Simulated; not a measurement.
# The cost of calculations on Mn3

Mn3 has 3 atoms, and is taken here with a charge of −1 and with spin multiplicity 13, which need not be its ground state. A run at the RPA@PBE/def2-TZVPD level (144 basis functions) needed 5.5 s, on 4 threads of an Arm Neoverse V2, building on an earlier run. Every run below took under a minute.

Neighbour distances: Mn–Mn 2.53 to 2.71 Å. Single points, computed with an electronic-structure code. Settings: unrestricted; no search from other starts. Each run used 4 threads of an Arm Neoverse V2.

| Method | Basis | Energy (hartree) | Correlation energy (hartree) | Wall time | Notes |
| --- | --- | --- | --- | --- | --- |
| PBE-D4 | def2-TZVPD (144 functions) | −3452.29050 | – | 4.9 s | started from an earlier run |
| revPBE-D4 | def2-TZVPD (144 functions) | −3452.69438 | – | 4.9 s | started from an earlier run |
| r²SCAN-D4 | def2-TZVPD (144 functions) | −3452.92487 | – | 20 s | started from an earlier run; also forces |
| HF | STO-3G (54 functions) | −3412.82957 | – | 5.0 s |  |
| PBE0-D4 | def2-TZVPD (144 functions) | −3452.32793 | – | 7.5 s | started from an earlier run |
| r²SCAN0-D4 | def2-TZVPD (144 functions) | −3452.84053 | – | 16 s | started from an earlier run |
| ωB97M-V | def2-TZVPD (144 functions) | −3452.74771 | – | 26 s | started from an earlier run |
| B2PLYP | def2-TZVPD (144 functions) | −3452.34995 | – | 11 s | 15 frozen orbitals; started from an earlier run |
| MP2 | def2-TZVPD (144 functions) | −3450.52321 | −1.06878 | 5.5 s | 15 frozen orbitals; started from an earlier run |
| RPA@PBE | def2-TZVPD (144 functions) | −3451.03121 | −1.98009 | 5.5 s | 15 frozen orbitals; started from an earlier run |

No ratio to PBE-D4/def2-TZVPD is drawn for the higher levels, because of different settings or a start from an earlier run. The highest filled level lies above zero in at least one run, where the extra charge is then held only by the finite basis. ⟨S²⟩ of the unrestricted determinant reaches 45.20, against 42.00 for a pure spin state.

The RPA@PBE/def2-TZVPD run was launched with `dft run in.yaml --threads 4 --pin off --events-out ev --progress --plain --max-ram 3916MiB`.

Times are wall-clock times, each measured once on a host shared with other jobs, which makes it rough. The program was a development build of December 2026, and later builds may differ in speed. The results hold for the settings shown, and need not be converged.
